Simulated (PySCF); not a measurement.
# How long does PBE0 take for C5H11N?

C5H11N (SMILES C=NC(C)(C)C) has 17 atoms, and is taken here as neutral and with spin multiplicity 1. A TDDFT calculation at the PBE0/def2-SVPD level (208 basis functions) finished in 31 s in PySCF, on 1 thread of an Intel Xeon Platinum 8259CL (Cascade Lake). Every run below took under a minute.

Neighbour distances: C–N 1.25 to 1.44 Å, C–C 1.53 Å, C–H 1.08 to 1.09 Å. TDDFT calculations with polarisability, run with PySCF 2.14.0 (with in-house routines). Settings: density fitting.

| Method | Basis | Lowest singlet excitation (eV) | HOMO–LUMO gap (eV) | Wall time | Hardware | Notes |
| --- | --- | --- | --- | --- | --- | --- |
| OPBE | def2-SVPD (208 functions) | 4.72 | 4.33 | 44 s | 1 thread, Intel Xeon Platinum 8259CL (Cascade Lake) | 6 singlets and 2 triplets; Tamm–Dancoff |
| PBE0 | def2-SVPD (208 functions) | 4.80 | 6.83 | 31 s | 1 thread, Intel Xeon Platinum 8259CL (Cascade Lake) | 6 singlets and 2 triplets |
| ωB97X | pcSseg-0 (76 functions) | 4.79 | 11.64 | 12 s | 1 thread, Arm Neoverse V1 | 3 singlets and 5 triplets; continuum solvent, cyclohexane |

No ratio to OPBE/def2-SVPD is drawn for PBE0/def2-SVPD or ωB97X/pcSseg-0, since the runs differ in hardware or settings.

Each time is the wall time of a single run on a host shared with other jobs, which makes it rough. Results belong to these settings; their convergence is not shown here.
